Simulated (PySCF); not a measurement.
H2SeSO2 at 2 levels of theory: results, times and hardware

H2SeSO2 (SMILES O=[Se]=O.S) has 6 atoms, and is taken here as neutral and with spin multiplicity 1. An NMR calculation at the PBE0/pcSseg-2 level (206 basis functions) finished in 43 s in PySCF, on 1 thread of an Intel Xeon Platinum 8259CL (Cascade Lake). Every run below took under a minute.

Neighbour distances: Se–O 1.61 Å, S–H 1.35 Å. No bond of normal length joins SeO2 and H2S, which come within 2.98 Å. TDDFT calculation with polarisability, run with PySCF 2.14.0 (with in-house routines). Settings: def2-SVPD (130 functions); density fitting. CAM-B3LYP (6 singlets and 2 triplets) took 19 s on 1 thread of an Intel Xeon Platinum 8259CL (Cascade Lake). Result: lowest singlet excitation 3.32 eV, HOMO–LUMO gap 7.05 eV.

The geometry is the same as above. NMR calculation with field gradients and a triplet excitation, run with PySCF 2.14.0 (with in-house routines). Settings: pcSseg-2 (206 functions); density fitting. PBE0 took 43 s on 1 thread of an Intel Xeon Platinum 8259CL (Cascade Lake). Result: mean H shielding 29.15 ppm, HOMO–LUMO gap 4.79 eV.

Times are wall-clock times, each measured once on a host shared with other jobs, which makes it rough. The results hold for the settings shown, and need not be converged.
